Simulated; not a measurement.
# The cost of calculations on PbNHO4

The system is a periodic cell of composition PbNHO4. A run at the r²SCAN level (7 atoms, 6×6×4 k mesh) finished in 16 s, on 3 threads of an Intel Xeon Platinum 8375C (Ice Lake).

Cell: 7 atoms, space group P1, edges of 4.204, 4.339 and 6.729 Å, angles of 71.9°, 72.3° and 62.2°, 14.48 Å³ per atom. Single points with forces and stress, computed with an electronic-structure code. Settings: no spin polarisation. Hardware for each run: 3 threads of an Intel Xeon Platinum 8375C (Ice Lake).

| Method | Basis | k mesh | Gap (eV) | Pressure (GPa) | Largest force (eV/Å) | Wall time |
| --- | --- | --- | --- | --- | --- | --- |
| PBE | PAW, 420 eV | 4×4×2 | 2.96 | 0.0 | 0.004 | 2.4 s |
| r²SCAN | PAW, 500 eV | 6×6×4 | 3.15 | −3.2 | 0.676 | 16 s |

No ratio is drawn from the two times, since the runs differ in settings.

The r²SCAN run was launched with `dft run input.yaml --threads 3 --pin off --max-ram 10752MiB --backend cpu --events-out ev --progress --plain --runs-dir out`.

Times are wall-clock times, each measured once on a shared host, where other jobs can slow it. The times of the program are those of a development build of December 2026. Gaps are read on the k mesh, which can miss the band edges. The results hold for the settings shown, and need not be converged.
